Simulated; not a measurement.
C4H4ClF3O: results and run times by method

C4H4ClF3O (SMILES C=C(Cl)OC(F)(F)CF) has 13 atoms, and is taken here as neutral and with spin multiplicity 1. A run at the r²SCAN-D4/def2-SVP level (150 basis functions) took 2.1 s, on 4 threads of an Arm Neoverse V1. Every run below took under ten seconds.

Neighbour distances include: C–Cl 1.73 Å, C–F 1.35 to 1.37 Å, C–O 1.36 to 1.37 Å, C–C 1.32 to 1.54 Å. Single points, computed with an electronic-structure code. Hardware for each run: 4 threads of an Arm Neoverse V1.

Method     Basis                     Energy (hartree)  Wall time  Notes
r²SCAN-D4  def2-SVP (150 functions)  −988.92289        2.1 s      no search from other starts
HF         STO-3G (53 functions)     −974.43829        0.24 s

No ratio is drawn from the two times, since the runs differ in settings.

The r²SCAN-D4/def2-SVP run was launched with:
    dft run input.yaml --threads 4 --pin off --max-ram 7830MiB --events-out events.jsonl --progress --plain --runs-dir runs

Each time is the wall time of a single run on a host shared with other jobs, which makes it rough. The times of the program are those of a development build of December 2026. Unless noted, its times include a search for a lower state from other starts. The results hold for the settings shown, and need not be converged.
